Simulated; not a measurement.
# Timings for C8H18F2N2W: PBE, MP2 and more

C8H18F2N2W has 31 atoms, and is taken here as neutral and with spin multiplicity 1. A run at the MP2/def2-SVP level (290 basis functions) needed 18 s, on 4 threads of an Arm Neoverse V1, building on an earlier run.

Neighbour distances include: W–F 1.90 Å, W–N 1.76 Å, C–N 1.45 Å, C–C 1.54 Å. Single points, run with an electronic-structure code. Settings: no search from other starts; core potential; started from an earlier run. Hardware for each run: 4 threads of an Arm Neoverse V1.
- PBE-D4 (def2-SVP, 290 functions): 9.5 s; energy −691.02383 hartree, HOMO–LUMO gap 3.92 eV
- r²SCAN-D4 (def2-TZVP, 520 functions): 33 s; energy −692.13809 hartree, HOMO–LUMO gap 4.21 eV
- PBE0-D4 (def2-SVP, 290 functions): 19 s; energy −691.00653 hartree, HOMO–LUMO gap 5.91 eV
- MP2 (def2-SVP, 290 functions; 12 frozen orbitals): 18 s; energy −689.50615 hartree, correlation energy −2.27932 hartree

No ratio to PBE-D4/def2-SVP is drawn for r²SCAN-D4/def2-TZVP, PBE0-D4/def2-SVP or MP2/def2-SVP, because of different settings or a start from an earlier run.

The MP2/def2-SVP run was launched with `dft run in.yaml --threads 4 --pin off --events-out ev --progress --plain --max-ram 6963MiB`.

Times are wall-clock times, each measured once on a host shared with other jobs, which makes it rough. The times of the program are those of a development build of December 2026. The results hold for the settings shown, and need not be converged.
